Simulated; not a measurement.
# How long does r²SCAN take for SiNHOBrF?

SiNHOBrF (SMILES ON=[Si](F)Br) has 6 atoms, and is taken here as neutral and with spin multiplicity 1. A run at the r²SCAN-D4/def2-SVP level (97 basis functions) finished in 1.0 s, on 1 thread of an AMD EPYC 9R45 (Zen 5).

Neighbour distances include: Si–Br 2.17 Å, Si–F 1.59 Å, Si–N 1.61 Å, N–O 1.41 Å. Single points, run with an electronic-structure code. Each one ran with 1 thread of an AMD EPYC 9R45 (Zen 5).
- r²SCAN-D4 (def2-SVP, 97 functions; no search from other starts): 1.0 s; energy −3093.34036 hartree
- HF (STO-3G, 43 functions): 0.18 s; energy −3056.40878 hartree

No ratio is drawn from the two times, since the runs differ in settings.

The r²SCAN-D4/def2-SVP run was launched with `dft run input.yaml --threads 1 --pin off --max-ram 2610MiB --events-out events.jsonl --progress --plain --runs-dir runs`.

Each time is the wall time of a single run on a shared host, where other jobs can slow it. The program was a development build of December 2026, and later builds may differ in speed. Unless noted, its times include a search for a lower state from other starts. The results hold for the settings shown, and need not be converged.
